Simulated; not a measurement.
What PBE and CCSDT(Q) cost for GaAlHCl

GaAlHCl has 4 atoms, and is taken here with a charge of +1 and with spin multiplicity 2. A run at the CCSDT(Q)/cc-pVDZ level (68 basis functions) needed 57 s, on 1 thread of an Arm Neoverse V2. Every run below took under five minutes.

Neighbour distances: Ga–Al 2.36 Å, Al–Cl 2.10 Å, Ga–H 1.57 Å. Single points, run with an electronic-structure code. Settings: cc-pVDZ (68 functions). Each run used 1 thread of an Arm Neoverse V2.

Method         Energy (hartree)  Correlation energy (hartree)  Wall time  Notes
PBE            −2627.18619       –                             5.0 s      unrestricted
r²SCAN         −2627.73158       –                             14 s       unrestricted
HF             −2625.00828       –                             2.1 s      unrestricted
B3LYP          −2627.88835       –                             4.0 s      unrestricted
PBE0           −2627.28610       –                             4.8 s      unrestricted
ωB97M-V        −2627.66171       –                             21 s       unrestricted
PBE-QIDH       −2626.68844       –                             5.0 s      24 frozen orbitals; unrestricted
MP2            −2625.22030       −0.21767                      5.5 s      24 frozen orbitals; restricted open-shell
RPA@PBE        −2625.36940       −0.40036                      11 s       24 frozen orbitals; unrestricted
MRCISD+Q(9,9)  −2625.25877       –                             62 s       frozen core; restricted open-shell
CCSD(T)        −2625.25980       −0.25152                      10 s       24 frozen orbitals; unrestricted
CCSDT(Q)       −2625.26152       −0.25324                      57 s       24 frozen orbitals; unrestricted

No ratio to PBE is drawn for the higher levels, because of different settings or searches for a lower state. CCSDT(Q) lies 1.72 millihartree below CCSD(T).

The CCSDT(Q) run was launched with:
    dft run in.yaml --threads 1 --pin off --events-out ev --progress --plain --max-ram 2393MiB

Each time is the wall time of a single run on a shared host, where other jobs can slow it. The times of the program are those of a development build of December 2026. Unless noted, its times include a search for a lower state from other starts. The results hold for the settings shown, and need not be converged.
